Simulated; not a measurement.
# The cost of calculations on Si2H6O

Si2H6O (SMILES [OH2+][SiH2][SiH2]) has 9 atoms, and is taken here with a charge of +1 and with spin multiplicity 2. A run at the CCSD(T)/def2-SVP level (80 basis functions) took 16 s, on 1 thread of an Intel Xeon at 2.5 GHz (Skylake/Cascade Lake).

Neighbour distances: Si–Si 2.29 Å, Si–O 1.91 Å, Si–H 1.48 Å, O–H 0.97 Å. Single points, run with an electronic-structure code. Settings: unrestricted. Each one ran with 1 thread of an Intel Xeon at 2.5 GHz (Skylake/Cascade Lake).

| Method | Basis | Energy (hartree) | Correlation energy (hartree) | Wall time | Notes |
| --- | --- | --- | --- | --- | --- |
| PBE0 | def2-TZVPD (180 functions) | −657.23281 | – | 20 s | also forces |
| MP2 | def2-TZVPP (199 functions) | −656.47330 | −0.46753 | 14 s | 11 frozen orbitals |
| CCSD(T) | def2-SVP (80 functions) | −656.13083 | −0.42777 | 16 s | 11 frozen orbitals |

No ratio to PBE0/def2-TZVPD is drawn for MP2/def2-TZVPP or CCSD(T)/def2-SVP, since the runs differ in settings.

The CCSD(T)/def2-SVP run was launched with `dft run input.yaml --threads 1 --pin off --max-ram 2610MiB --events-out events.jsonl --progress --plain --runs-dir runs`.

Each time is the wall time of a single run on a shared host, where other jobs can slow it. The program was a development build of December 2026, and later builds may differ in speed. Unless noted, its times include a search for a lower state from other starts. Results belong to these settings; their convergence is not shown here.
